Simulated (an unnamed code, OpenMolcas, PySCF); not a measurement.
CH4OZn at 14 levels of theory: results, times and hardware

CH4OZn has 7 atoms, and is taken here as neutral and with spin multiplicity 1. A run at the CCSD(T)/def2-TZVPP level (182 basis functions) took 33 s in the unnamed code, on 4 threads of an Arm Neoverse V2, building on an earlier run.

Neighbour distances: Zn–O 1.78 Å, Zn–C 1.92 Å, O–H 0.96 Å, C–H 1.09 Å. Single points, computed with the unnamed code. Settings: no search from other starts; started from an earlier run. Each run used 4 threads of an Arm Neoverse V2.

Method     Basis                       Energy (hartree)  Correlation energy (hartree)  HOMO–LUMO gap (eV)  Wall time  Notes
PBE-D4     def2-TZVP (134 functions)   −1894.79767       –                             5.28                0.90 s
r²SCAN-D4  def2-TZVP (134 functions)   −1895.12288       –                             5.99                1.9 s
B3LYP-D4   def2-TZVP (134 functions)   −1895.26040       –                             7.10                1.1 s
PBE0-D4    def2-TZVP (134 functions)   −1894.81922       –                             7.68                1.2 s
ωB97X-V    def2-TZVP (134 functions)   −1894.99043       –                             12.01               3.3 s
MP2        def2-TZVP (134 functions)   −1893.76806       −0.85148                      –                   0.80 s     11 frozen orbitals
RPA@PBE    def2-TZVP (134 functions)   −1894.06188       −1.20553                      –                   1.7 s      11 frozen orbitals
CCSD(T)    def2-TZVPP (182 functions)  −1893.86237       −0.94233                      –                   33 s       11 frozen orbitals

No ratio to PBE-D4/def2-TZVP is drawn for the higher levels, because of different settings or a start from an earlier run.

Neighbour distances: Zn–O 1.78 Å, Zn–C 1.92 Å, O–H 0.96 Å, C–H 1.09 Å. Single points, computed with OpenMolcas 26.06. Settings: cc-pVDZ (91 functions). Each run used 1 thread of an Intel Xeon Platinum 8259CL (Cascade Lake).

Method  Energy (hartree)  Correlation energy (hartree)  HOMO–LUMO gap (eV)  Dipole (D)  Notes
PBE     −1894.78368       –                             5.04                1.51        also forces
r²SCAN  −1895.11519       –                             5.77                1.59        also forces
HF      −1892.91382       –                             12.71               1.88        also forces
PBE0    −1894.80978       –                             7.41                1.66        also forces
B2PLYP  −1894.83983       –                             –                   –           7 frozen orbitals
MP2     −1893.90451       −0.99069                      –                   –           7 frozen orbitals

Neighbour distances: Zn–O 1.78 Å, Zn–C 1.92 Å, O–H 0.96 Å, C–H 1.09 Å. Single points, computed with PySCF 2.14.0. Settings: def2-TZVPP (182 functions); density fitting. Each one ran with 2 threads of an Intel Xeon Platinum 8259CL (Cascade Lake).

Method     Energy (hartree)  Correlation energy (hartree)  HOMO–LUMO gap (eV)  Dipole (D)  Notes
PBE-D4     −1894.80125       –                             5.29                1.71
r²SCAN-D4  −1895.12659       –                             5.99                1.76
ωB97M-V    −1895.05340       –                             11.52               1.79
B2PLYP     −1894.93501       –                             –                   –           7 frozen orbitals
MP2        −1894.19557       −1.27565                      –                   –           7 frozen orbitals
CCSD(T)    −1894.15955       −1.23962                      –                   –           7 frozen orbitals

MP2 gives 103 % of the correlation energy of CCSD(T).

Neighbour distances at the start: Zn–O 1.79 Å, Zn–C 1.98 Å, O–H 1.01 Å, C–H 1.11 Å. Geometry optimisations, computed with the unnamed code. Settings: def2-SVP (79 functions).

Method     Energy (hartree)  Dipole (D)  Wall time  Hardware
PBE-D4     −1894.38352       1.73        14 s       1 thread, Arm Neoverse V1
r²SCAN-D4  −1894.71774       1.73        14 s       2 threads, Arm Neoverse V2
B3LYP-D4   −1894.84976       1.78        25 s       1 thread, Arm Neoverse V1

No ratio to PBE-D4 is drawn for r²SCAN-D4 or B3LYP-D4, because of different hardware or possibly different numbers of steps.

The CCSD(T)/def2-TZVPP (unnamed code) run was launched with:
    dft run in.yaml --threads 4 --pin off --events-out ev --progress --plain --max-ram 3916MiB

Times are wall-clock times, each measured once on a shared host, where other jobs can slow it. The unnamed code was a development build of December 2026, and later builds may differ in speed. Unless noted, its times include a search for a lower state from other starts. Results belong to these settings; their convergence is not shown here.
